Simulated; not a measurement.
# Timings for CH5InSi2: HF and r²SCAN

CH5InSi2 has 9 atoms, and is taken here as neutral and with spin multiplicity 1. A run at the r²SCAN-D4/def2-SVP level (101 basis functions) needed 1.6 s, on 2 threads of an Intel Xeon Platinum 8375C (Ice Lake).

Neighbour distances include: In–Si 2.73 Å, In–C 2.48 Å, Si–C 1.77 to 2.05 Å, Si–H 1.47 to 1.51 Å. Single points, computed with an electronic-structure code. Each one ran with 2 threads of an Intel Xeon Platinum 8375C (Ice Lake).

| Method | Basis | Energy (hartree) | HOMO–LUMO gap (eV) | Wall time | Notes |
| --- | --- | --- | --- | --- | --- |
| r²SCAN-D4 | def2-SVP (101 functions) | −809.93369 | 2.25 | 1.6 s | no search from other starts; core potential |
| HF | STO-3G (55 functions) | −6294.20933 | – | 0.56 s |  |

No ratio is drawn from the two times, since the runs differ in settings.

The r²SCAN-D4/def2-SVP run was launched with `dft run input.yaml --threads 2 --pin off --max-ram 4350MiB --events-out events.jsonl --progress --plain --runs-dir runs`.

Each time is the wall time of a single run on a host shared with other jobs, which makes it rough. The times of the program are those of a development build of December 2026. Unless noted, its times include a search for a lower state from other starts. The results hold for the settings shown, and need not be converged.
